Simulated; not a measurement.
# Timings for C3H5F2In: r²SCAN, CCSD(T) and more

C3H5F2In (SMILES CC=[CH][In]([F])[F]) has 11 atoms, and is taken here as neutral and with spin multiplicity 1. A run at the CCSD(T)/def2-SVP level (121 basis functions) took 32 s, on 2 threads of an Arm Neoverse V1. Every run below took under a minute.

Neighbour distances: In–F 1.95 to 1.97 Å, In–C 2.11 Å, C–C 1.34 to 1.49 Å, C–H 1.09 to 1.10 Å. Single points, run with an electronic-structure code. Settings: core potential. Each run used 2 threads of an Arm Neoverse V1.
- PBE0 (def2-SVPD, 178 functions; also forces): 7.8 s; energy −506.62523 hartree, HOMO–LUMO gap 6.66 eV, dipole 5.12 D
- MP2 (def2-TZVPP, 275 functions; 9 frozen orbitals): 9.9 s; energy −506.05587 hartree, correlation energy −1.28273 hartree
- CCSD(T) (def2-SVP, 121 functions; 9 frozen orbitals): 32 s; energy −505.31145 hartree, correlation energy −0.93281 hartree

No ratio to PBE0/def2-SVPD is drawn for MP2/def2-TZVPP or CCSD(T)/def2-SVP, since the runs differ in settings.

Another geometry was used too. Neighbour distances: In–F 1.99 Å, In–C 2.23 Å, C–C 1.31 to 1.49 Å, C–H 1.07 to 1.09 Å. Single point, computed with an electronic-structure code. Settings: def2-SVP (121 functions); no search from other starts; core potential. r²SCAN-D4 took 1.9 s on 2 threads of an Arm Neoverse V2. Result: energy −506.82961 hartree, HOMO–LUMO gap 4.88 eV.

The CCSD(T)/def2-SVP run was launched with `dft run input.yaml --threads 2 --pin off --max-ram 5220MiB --events-out events.jsonl --progress --plain --runs-dir runs`.

Each time is the wall time of a single run on a shared host, where other jobs can slow it. The program was a development build of December 2026, and later builds may differ in speed. Unless noted, its times include a search for a lower state from other starts. The results hold for the settings shown, and need not be converged.
